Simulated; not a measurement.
# What HF and r²SCAN cost for GeSOF2

GeSOF2 (SMILES [O]=[Ge]([F])[S]F) has 5 atoms, and is taken here as neutral and with spin multiplicity 1. A run at the r²SCAN-D4/def2-SVP level (92 basis functions) finished in 3.0 s, on 1 thread of an Arm Neoverse V1. Every run below took under ten seconds.

Neighbour distances: Ge–S 2.22 Å, Ge–F 1.76 Å, Ge–O 1.58 Å, S–F 1.64 Å. Single points, computed with an electronic-structure code. Hardware for each run: 1 thread of an Arm Neoverse V1.

| Method | Basis | Energy (hartree) | Wall time | Notes |
| --- | --- | --- | --- | --- |
| r²SCAN-D4 | def2-SVP (92 functions) | −2749.33148 | 3.0 s | no search from other starts |
| HF | STO-3G (42 functions) | −2714.76807 | 0.36 s |  |

No ratio is drawn from the two times, since the runs differ in settings.

The r²SCAN-D4/def2-SVP run was launched with `dft run input.yaml --threads 1 --pin off --max-ram 2610MiB --events-out events.jsonl --progress --plain --runs-dir runs`.

Each time is the wall time of a single run on a shared host, where other jobs can slow it. The times of the program are those of a development build of December 2026. Unless noted, its times include a search for a lower state from other starts. The results hold for the settings shown, and need not be converged.
